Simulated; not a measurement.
# How long does B2PLYP take for C3H5O?

C3H5O has 9 atoms, and is taken here with a charge of −1 and with spin multiplicity 1. A run at the B2PLYP/def2-TZVPP level (194 basis functions) finished in 2.5 s, on 4 threads of an AMD EPYC 9R45 (Zen 5).

Neighbour distances: C–O 1.40 to 1.44 Å, C–C 1.44 to 1.48 Å, C–H 1.08 to 1.09 Å. Single point, computed with an electronic-structure code. Settings: def2-TZVPD (196 functions); unrestricted. HF took 1.2 s on 4 threads of an AMD EPYC 9R45 (Zen 5). Result: energy −191.30626 hartree.

Another geometry was used too. Neighbour distances: C–O 1.38 to 1.40 Å, C–C 1.46 to 1.64 Å, C–H 0.97 to 1.19 Å. The geometry need not be a minimum. Single point with forces, computed with an electronic-structure code. Settings: def2-TZVPP (194 functions). B2PLYP (4 frozen orbitals) took 2.5 s on 4 threads of an AMD EPYC 9R45 (Zen 5). Result: energy −192.29922 hartree.

The B2PLYP/def2-TZVPP run was launched with `dft run in.yaml --threads 4 --pin off --events-out ev --progress --plain --max-ram 10444MiB`.

Each time is the wall time of a single run on a host shared with other jobs, which makes it rough. The times of the program are those of a development build of December 2026. Unless noted, its times include a search for a lower state from other starts. Results belong to these settings; their convergence is not shown here.
